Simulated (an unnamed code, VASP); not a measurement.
# KMnO2 at 2 levels of theory: results, times and hardware

The system is a crystal of composition KMnO2. A relaxation of cell and atoms at the r²SCAN level (4 atoms, 7×7×7 k mesh) finished in 49 s in the unnamed code, on 1 thread of an Arm Neoverse V2.

Starting cell: 4 atoms, space group R-3m, edges of 3.091, 3.091 and 6.314 Å, angles of 75.8°, 104.2° and 120°, 12.53 Å³ per atom. Relaxation of cell and atoms, computed with the unnamed code. Further output: fields on a grid. Settings: plane waves to 500 eV with PAW; a 7×7×7 k mesh; no spin polarisation. r²SCAN took 49 s on 1 thread of an Arm Neoverse V2. Result: relaxed volume 11.19 Å³/atom, gap 0.05 eV.

Another cell: 4 atoms, space group R-3m, edges of 5.991 Å, angles of 30.4°, 12.23 Å³ per atom. Single point with forces, stress and populations, computed with VASP 6.6.1. Settings: plane waves to 600 eV with PAW (K_sv, Mn_pv, O); a 7×7×7 k mesh; spin-polarised; LDA. Result: no gap, pressure −19.2 GPa, largest force 2.924 eV/Å, net moment 2.09 μB.

The forces show that the atoms are well away from equilibrium.

The r²SCAN run was launched with `dft run input.yaml --threads 1 --pin off --max-ram 2560MiB --backend cpu --events-out ev --progress --plain --runs-dir out`.

Times are wall-clock times, each measured once on a host shared with other jobs, which makes it rough. The times of the unnamed code are those of a development build of December 2026. Gaps are read on the k mesh, which can miss the band edges. Results belong to these settings; their convergence is not shown here.
